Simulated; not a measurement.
The cost of calculations on C4H9BClN

C4H9BClN (SMILES CCCC#[N+][BH2-]Cl) has 16 atoms, and is taken here as neutral and with spin multiplicity 1. A run at the r²SCAN-D4/def2-SVP level (147 basis functions) finished in 2.0 s, on 4 threads of an Arm Neoverse V1. Every run below took under ten seconds.

Neighbour distances include: B–Cl 1.86 Å, C–N 1.15 Å, C–C 1.43 to 1.54 Å, B–N 1.49 Å. Single points, run with an electronic-structure code. Each run used 4 threads of an Arm Neoverse V1.

Method     Basis                     Energy (hartree)  Wall time  Notes
r²SCAN-D4  def2-SVP (147 functions)  −697.17272        2.0 s      no search from other starts
HF         STO-3G (48 functions)     −687.59068        0.20 s

No cost ratio is given, since the runs differ in settings.

The r²SCAN-D4/def2-SVP run was launched with:
    dft run input.yaml --threads 4 --pin off --max-ram 7830MiB --events-out events.jsonl --progress --plain --runs-dir runs

Each time is the wall time of a single run on a host shared with other jobs, which makes it rough. The times of the program are those of a development build of December 2026. Unless noted, its times include a search for a lower state from other starts. Results belong to these settings; their convergence is not shown here.
